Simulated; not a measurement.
# What PBE and r²SCAN cost for BiSeBr

The system is a crystal of composition BiSeBr. A relaxation of cell and atoms at the r²SCAN level (12 atoms, 4×6×2 k mesh) took 7.0 min, on 2 threads of an AMD EPYC 9R14 (Zen 4).

Starting cell: 12 atoms, space group Pnma, edges of 8.563, 4.167 and 11.017 Å, angles of 90°, 32.76 Å³ per atom. Relaxations of cell and atoms, computed with an electronic-structure code. Settings: no spin polarisation.
- PBE (plane waves to 420 eV with PAW; 4×8×4 mesh): 32 min on 1 thread of an Arm Neoverse V1; relaxed volume 34.41 Å³/atom, gap 1.57 eV
- PBEsol (plane waves to 420 eV with PAW; 4×6×2 mesh; also fields on a grid): 3.8 min on 4 threads of an Intel Xeon at 2.5 GHz (Skylake/Cascade Lake); relaxed volume 29.44 Å³/atom, gap 1.62 eV
- r²SCAN (plane waves to 500 eV with PAW; 4×6×2 mesh): 7.0 min on 2 threads of an AMD EPYC 9R14 (Zen 4); relaxed volume 32.00 Å³/atom, gap 2.01 eV

No ratio to PBE is drawn for r²SCAN, since the runs differ in hardware and settings.

The r²SCAN run was launched with `dft run input.yaml --threads 2 --pin off --max-ram 5120MiB --backend cpu --events-out ev --progress --plain --runs-dir out`.

Times are wall-clock times, each measured once on a shared host, where other jobs can slow it. The program was a development build of December 2026, and later builds may differ in speed. Gaps are read on the k mesh, which can miss the band edges. Results belong to these settings; their convergence is not shown here.
